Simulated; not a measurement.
# BSi2H5F at 4 levels of theory: results, times and hardware

BSi2H5F (SMILES F[SiH+][BH2-][SiH2+]) has 9 atoms, and is taken here with a charge of +1 and with spin multiplicity 1. A run at the CCSD(T)/def2-SVP level (89 basis functions) finished in 5.1 s, on 1 thread of an Intel Xeon Platinum 8488C (Sapphire Rapids). Every run below took under ten seconds.

Neighbour distances: Si–F 1.60 Å, B–Si 1.90 to 1.93 Å, Si–H 1.48 Å, B–H 1.20 to 1.26 Å. Single points, computed with an electronic-structure code. Each one ran with 1 thread of an Intel Xeon Platinum 8488C (Sapphire Rapids).
- PBE0 (def2-TZVPD, 208 functions; also forces): 8.1 s; energy −706.09102 hartree, HOMO–LUMO gap 5.34 eV
- MP2 (def2-TZVPP, 216 functions; 12 frozen orbitals): 5.7 s; energy −705.28709 hartree, correlation energy −0.58136 hartree
- CCSD(T) (def2-SVP, 89 functions; 12 frozen orbitals): 5.1 s; energy −704.85585 hartree, correlation energy −0.51811 hartree

No ratio to PBE0/def2-TZVPD is drawn for MP2/def2-TZVPP or CCSD(T)/def2-SVP, since the runs differ in settings.

Another geometry was used too. Neighbour distances: Si–F 1.61 Å, B–Si 1.95 to 1.97 Å, Si–H 1.46 to 1.47 Å, B–H 1.19 to 1.20 Å. Single point, computed with an electronic-structure code. Settings: def2-SVP (89 functions); no search from other starts. r²SCAN-D4 took 2.8 s on 1 thread of an Intel Xeon Platinum 8488C (Sapphire Rapids). Result: energy −705.98155 hartree.

The CCSD(T)/def2-SVP run was launched with `dft run input.yaml --threads 1 --pin off --max-ram 2610MiB --events-out events.jsonl --progress --plain --runs-dir runs`.

Times are wall-clock times, each measured once on a host shared with other jobs, which makes it rough. The program was a development build of December 2026, and later builds may differ in speed. Unless noted, its times include a search for a lower state from other starts. The results hold for the settings shown, and need not be converged.
